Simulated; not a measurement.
# Timings for BSiH3SF2: r²SCAN, CCSD(T) and more

BSiH3SF2 (SMILES FBS[SiH2]F) has 8 atoms, and is taken here as neutral and with spin multiplicity 1. A run at the CCSD(T)/def2-SVP level (93 basis functions) needed 2.0 s, on 2 threads of an AMD EPYC 9R45 (Zen 5).

Neighbour distances include: Si–S 2.17 Å, Si–F 1.62 Å, B–S 1.80 Å, B–F 1.33 Å. Single points, computed with an electronic-structure code. Each one ran with 2 threads of an AMD EPYC 9R45 (Zen 5).
- MP2 (def2-TZVPP, 219 functions; 13 frozen orbitals): 1.6 s; energy −912.95994 hartree, correlation energy −0.88918 hartree
- CCSD(T) (def2-SVP, 93 functions; 13 frozen orbitals): 2.0 s; energy −912.27113 hartree, correlation energy −0.73039 hartree

No ratio is drawn from the two times, since the runs differ in settings.

Another geometry was used too. Neighbour distances include: Si–S 2.16 Å, Si–F 1.60 Å, B–S 1.76 Å, B–F 1.33 Å. Single point, run with an electronic-structure code. Settings: def2-SVP (93 functions); no search from other starts. r²SCAN-D4 took 0.60 s on 2 threads of an AMD EPYC 9R45 (Zen 5). Result: energy −913.63380 hartree.

The CCSD(T)/def2-SVP run was launched with `dft run input.yaml --threads 2 --pin off --max-ram 4350MiB --events-out events.jsonl --progress --plain --runs-dir runs`.

Times are wall-clock times, each measured once on a shared host, where other jobs can slow it. The times of the program are those of a development build of December 2026. Unless noted, its times include a search for a lower state from other starts. The results hold for the settings shown, and need not be converged.
